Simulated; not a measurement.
C7H6BN at 2 levels of theory: results, times and hardware

C7H6BN (SMILES C=CC1=CC(C#N)=CB1) has 15 atoms, and is taken here as neutral and with spin multiplicity 1. A run at the r²SCAN-D4/def2-SVP level (156 basis functions) needed 11 s, on 2 threads of an AMD EPYC (Zen 3). Every run below took under a minute.

Neighbour distances include: C–N 1.15 Å, C–C 1.33 to 1.48 Å, B–C 1.56 to 1.59 Å, C–H 1.08 Å. Single points, computed with an electronic-structure code. Each one ran with 2 threads of an AMD EPYC (Zen 3).

Method     Basis                     Energy (hartree)  HOMO–LUMO gap (eV)  Wall time  Notes
r²SCAN-D4  def2-SVP (156 functions)  −349.38960        1.36                11 s       no search from other starts
HF         STO-3G (51 functions)     −343.31262        –                   1.6 s

No cost ratio is given, since the runs differ in settings.

The r²SCAN-D4/def2-SVP run was launched with:
    dft run input.yaml --threads 2 --pin off --max-ram 5220MiB --events-out events.jsonl --progress --plain --runs-dir runs

Each time is the wall time of a single run on a host shared with other jobs, which makes it rough. The times of the program are those of a development build of December 2026. Unless noted, its times include a search for a lower state from other starts. The results hold for the settings shown, and need not be converged.
